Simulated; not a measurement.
# What PBE and CCSD(T) cost for CH3AlOSi

CH3AlOSi has 7 atoms, and is taken here as neutral and with spin multiplicity 1. A run at the CCSD(T)/def2-TZVPP level (188 basis functions) took 2.4 min, on 2 threads of an Arm Neoverse V2. Every run below took under five minutes.

Neighbour distances: Si–O 1.53 Å, Al–O 1.89 Å, Si–C 1.81 Å, Al–H 1.59 to 1.62 Å. Single points, run with an electronic-structure code. Settings: def2-TZVPP (188 functions). Each run used 2 threads of an Arm Neoverse V2.
- PBE-D4: 24 s; energy −646.47444 hartree
- r²SCAN-D4: 36 s; energy −646.76503 hartree
- B3LYP-D4: 21 s; energy −646.93610 hartree
- PBE0-D4: 14 s; energy −646.50096 hartree, HOMO–LUMO gap 1.27 eV
- ωB97M-V: 61 s; energy −646.79624 hartree
- CCSD(T) (12 frozen orbitals): 2.4 min; energy −645.77955 hartree, correlation energy −0.62614 hartree

On like hardware and at like settings, r²SCAN-D4 took about 1.5 times as long as PBE-D4, ωB97M-V about 2.6 times and CCSD(T) about 6.0 times.

The CCSD(T) run was launched with `dft run in.yaml --threads 2 --pin off --events-out ev --progress --plain --max-ram 4352MiB`.

Times are wall-clock times, each measured once on a host shared with other jobs, which makes it rough. The program was a development build of December 2026, and later builds may differ in speed. Unless noted, its times include a search for a lower state from other starts. Results belong to these settings; their convergence is not shown here.
